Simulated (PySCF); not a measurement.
# What mPW1PW91 and PBE0 cost for C5H9N

C5H9N (SMILES C=NC(=C)CC) has 15 atoms, and is taken here as neutral and with spin multiplicity 1. An NMR calculation at the PBE0/pcSseg-1 level (147 basis functions) took 14 s in PySCF, on 1 thread of an Arm Neoverse V2.

Neighbour distances: C–N 1.25 to 1.38 Å, C–C 1.33 to 1.53 Å, C–H 1.08 to 1.09 Å. NMR calculations with field gradients, computed with PySCF 2.14.0 (with in-house routines). Settings: density fitting. Each run used 1 thread of an Arm Neoverse V2.
- PBE0 (pcSseg-1, 147 functions): 14 s; mean C shielding 92.9 ppm, mean H shielding 28.17 ppm, HOMO–LUMO gap 5.82 eV
- mPW1PW91 (ANO-RCC-VDZP, 129 functions): 23 s; mean C shielding 99.0 ppm, mean H shielding 28.26 ppm, HOMO–LUMO gap 5.88 eV

No cost ratio is given, since the runs differ in settings.

Each time is the wall time of a single run on a shared host, where other jobs can slow it. The results hold for the settings shown, and need not be converged.
